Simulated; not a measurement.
# What PBE and r²SCAN cost for Li2CuPO4

The system is a crystal of composition Li2CuPO4. A run at the r²SCAN level (16 atoms, 4×5×5 k mesh) needed 38 s, on 1 thread of an AMD EPYC 9R45 (Zen 5). Every run below took under a minute.

Cell: 16 atoms, space group Pmn2_1, edges of 6.233, 5.309 and 5.074 Å, angles of 90°, 10.49 Å³ per atom. Single points with forces, stress, populations and field gradients, run with an electronic-structure code. Settings: a 4×5×5 k mesh; no spin polarisation. Each run used 1 thread of an AMD EPYC 9R45 (Zen 5).

| Method | Basis | Gap (eV) | Pressure (GPa) | Largest force (eV/Å) | Wall time | Notes |
| --- | --- | --- | --- | --- | --- | --- |
| PBE | PAW, 420 eV | 1.50 | 0.2 | 0.143 | 28 s | also fields on a grid |
| r²SCAN | PAW, 500 eV | 1.81 | −4.8 | 0.451 | 38 s |  |

No cost ratio is given, since the runs differ in settings.

The r²SCAN run was launched with `dft run input.yaml --threads 1 --pin off --max-ram 2560MiB --backend cpu --events-out ev --progress --plain --runs-dir out`.

Times are wall-clock times, each measured once on a shared host, where other jobs can slow it. The program was a development build of December 2026, and later builds may differ in speed. Gaps are read on the k mesh, which can miss the band edges. Results belong to these settings; their convergence is not shown here.
